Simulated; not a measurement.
# How long does revPBE0 take for WHS2OF?

WHS2OF has 6 atoms, and is taken here with a charge of +1 and with spin multiplicity 2. A run at the revPBE0/ANO-RCC-VTZP level (246 basis functions) needed 62 s, on 4 threads of an Arm Neoverse V1. Every run below took under five minutes.

Neighbour distances: W–S 2.12 Å, W–F 1.85 Å, W–O 1.86 Å, O–H 0.96 Å. Single points, run with an electronic-structure code. Settings: restricted open-shell. Each one ran with 4 threads of an Arm Neoverse V1.

| Method | Basis | Energy (hartree) | Wall time | Notes |
| --- | --- | --- | --- | --- |
| B97M-V | def2-TZVPP (216 functions) | −1038.86543 | 36 s | core potential; also forces |
| revPBE0 | ANO-RCC-VTZP (246 functions) | −17119.70749 | 62 s |  |

No cost ratio is given, since the runs differ in settings.

The revPBE0/ANO-RCC-VTZP run was launched with `dft run in.yaml --threads 4 --pin off --events-out ev --progress --plain --max-ram 10444MiB`.

Each time is the wall time of a single run on a host shared with other jobs, which makes it rough. The times of the program are those of a development build of December 2026. Unless noted, its times include a search for a lower state from other starts. Results belong to these settings; their convergence is not shown here.
